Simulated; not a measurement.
# The cost of calculations on Si3H4Te

Si3H4Te (SMILES [SiH]1=[SiH][Te][SiH2]1) has 8 atoms, and is taken here as neutral and with spin multiplicity 1. A run at the CCSD(T)/def2-SVP level (100 basis functions) needed 4.2 s, on 2 threads of an Intel Xeon 6975P-C (Granite Rapids). Every run below took under ten seconds.

Neighbour distances: Si–Te 2.45 to 2.56 Å, Si–Si 2.22 to 2.36 Å, Si–H 1.49 to 1.50 Å. Single points, run with an electronic-structure code. Settings: core potential. Each one ran with 2 threads of an Intel Xeon 6975P-C (Granite Rapids).

| Method | Basis | Energy (hartree) | Correlation energy (hartree) | HOMO–LUMO gap (eV) | Dipole (D) | Wall time | Notes |
| --- | --- | --- | --- | --- | --- | --- | --- |
| PBE0 | def2-TZVPD (224 functions) | −1138.57763 | – | 3.39 | 0.73 | 6.0 s | also forces |
| MP2 | def2-TZVPP (232 functions) | −1136.95338 | −0.82272 | – | – | 5.1 s | 19 frozen orbitals |
| CCSD(T) | def2-SVP (100 functions) | −1136.29018 | −0.47627 | – | – | 4.2 s | 19 frozen orbitals |

No ratio to PBE0/def2-TZVPD is drawn for MP2/def2-TZVPP or CCSD(T)/def2-SVP, since the runs differ in settings.

Another geometry was used too. Neighbour distances: Si–Te 2.48 to 2.71 Å, Si–Si 2.29 Å, Si–H 1.46 to 1.51 Å. Single point, computed with an electronic-structure code. Settings: def2-SVP (100 functions); no search from other starts; core potential. r²SCAN-D4 took 1.1 s on 2 threads of an Intel Xeon 6975P-C (Granite Rapids). Result: energy −1138.61171 hartree, HOMO–LUMO gap 0.95 eV.

The CCSD(T)/def2-SVP run was launched with `dft run input.yaml --threads 2 --pin off --max-ram 4350MiB --events-out events.jsonl --progress --plain --runs-dir runs`.

Times are wall-clock times, each measured once on a shared host, where other jobs can slow it. The program was a development build of December 2026, and later builds may differ in speed. Unless noted, its times include a search for a lower state from other starts. Results belong to these settings; their convergence is not shown here.
